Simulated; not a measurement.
# The cost of calculations on CHFInSi

CHFInSi (SMILES [F][In][C]#[SiH]) has 5 atoms, and is taken here as neutral and with spin multiplicity 2. A run at the r²SCAN-D4/def2-SVP level (77 basis functions) finished in 4.8 s, on 1 thread of an Intel Xeon Platinum 8375C (Ice Lake). Every run below took under a minute.

Neighbour distances: In–F 2.17 Å, In–C 2.62 Å, Si–C 1.72 Å, Si–H 1.46 Å. Single points, computed with an electronic-structure code. Settings: unrestricted. Each run used 1 thread of an Intel Xeon Platinum 8375C (Ice Lake).

| Method | Basis | Energy (hartree) | Wall time | Notes |
| --- | --- | --- | --- | --- |
| r²SCAN-D4 | def2-SVP (77 functions) | −617.79883 | 4.8 s | no search from other starts; core potential |
| HF | STO-3G (47 functions) | −6104.18744 | 18 s |  |

No ratio is drawn from the two times, since the runs differ in settings. ⟨S²⟩ of the unrestricted determinant reaches 1.80, against 0.75 for a pure spin state.

The r²SCAN-D4/def2-SVP run was launched with `dft run input.yaml --threads 1 --pin off --max-ram 2610MiB --events-out events.jsonl --progress --plain --runs-dir runs`.

Each time is the wall time of a single run on a host shared with other jobs, which makes it rough. The times of the program are those of a development build of December 2026. Unless noted, its times include a search for a lower state from other starts. The results hold for the settings shown, and need not be converged.
